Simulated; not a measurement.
# How long does r²SCAN take for CH9GeSSi?

CH9GeSSi (SMILES C[SH+][SiH2][GeH3]) has 13 atoms, and is taken here with a charge of +1 and with spin multiplicity 1. A run at the r²SCAN-D4/def2-SVP level (127 basis functions) needed 2.5 s, on 2 threads of an Intel Xeon Platinum 8259CL (Cascade Lake). Every run below took under ten seconds.

Neighbour distances include: Ge–Si 2.36 Å, Si–S 2.36 Å, C–S 1.82 Å, Ge–H 1.49 Å. Single points, computed with an electronic-structure code. Each one ran with 2 threads of an Intel Xeon Platinum 8259CL (Cascade Lake).
- r²SCAN-D4 (def2-SVP, 127 functions; no search from other starts): 2.5 s; energy −2807.34708 hartree, HOMO–LUMO gap 6.10 eV
- HF (STO-3G, 50 functions): 0.44 s; energy −2773.07316 hartree

No ratio is drawn from the two times, since the runs differ in settings.

The r²SCAN-D4/def2-SVP run was launched with `dft run input.yaml --threads 2 --pin off --max-ram 4350MiB --events-out events.jsonl --progress --plain --runs-dir runs`.

Times are wall-clock times, each measured once on a host shared with other jobs, which makes it rough. The times of the program are those of a development build of December 2026. Unless noted, its times include a search for a lower state from other starts. The results hold for the settings shown, and need not be converged.
